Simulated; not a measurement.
# How long does RPA@PBE take for C4CoO4?

C4CoO4 has 9 atoms, and is taken here with a charge of −1 and with spin multiplicity 1. A run at the RPA@PBE/def2-TZVPD level (356 basis functions) needed 20 s, on 4 threads of an Arm Neoverse V1, building on an earlier run. Every run below took under five minutes.

Neighbour distances: Co–C 1.76 Å, C–O 1.17 Å. Single points, run with an electronic-structure code. Settings: no search from other starts. Hardware for each run: 4 threads of an Arm Neoverse V1.

| Method | Basis | Energy (hartree) | Correlation energy (hartree) | HOMO–LUMO gap (eV) | Wall time | Notes |
| --- | --- | --- | --- | --- | --- | --- |
| BLYP-D4 | def2-TZVPD (356 functions) | −1836.56664 | – | 3.90 | 7.5 s | started from an earlier run |
| PBE-D4 | def2-TZVPD (356 functions) | −1835.82576 | – | 4.07 | 8.0 s | started from an earlier run; also forces |
| r²SCAN-D4 | def2-TZVPD (356 functions) | −1836.27065 | – | 4.57 | 11 s | started from an earlier run |
| HF | def2-TZVPD (356 functions) | −1832.33409 | – | 8.45 | 30 s | started from an earlier run |
| B3LYP-D4 | 6-31G (99 functions) | −1835.94153 | – | 5.78 | 1.9 s |  |
| CAM-B3LYP-D4 | def2-TZVPD (356 functions) | −1836.36000 | – | 7.06 | 14 s | started from an earlier run |
| PBE0-D4 | def2-TZVPD (356 functions) | −1835.71480 | – | 5.49 | 12 s | started from an earlier run |
| MP2 | def2-TZVPD (356 functions) | −1835.09401 | −2.75990 | – | 73 s | 13 frozen orbitals; started from an earlier run |
| RPA@PBE | def2-TZVPD (356 functions) | −1835.54783 | −3.37085 | – | 20 s | 13 frozen orbitals; started from an earlier run |

No ratio to PBE-D4/def2-TZVPD is drawn for the higher levels, since the runs differ in settings.

The RPA@PBE/def2-TZVPD run was launched with `dft run in.yaml --threads 4 --pin off --events-out ev --progress --plain --max-ram 4787MiB`.

Times are wall-clock times, each measured once on a host shared with other jobs, which makes it rough. The program was a development build of December 2026, and later builds may differ in speed. The results hold for the settings shown, and need not be converged.
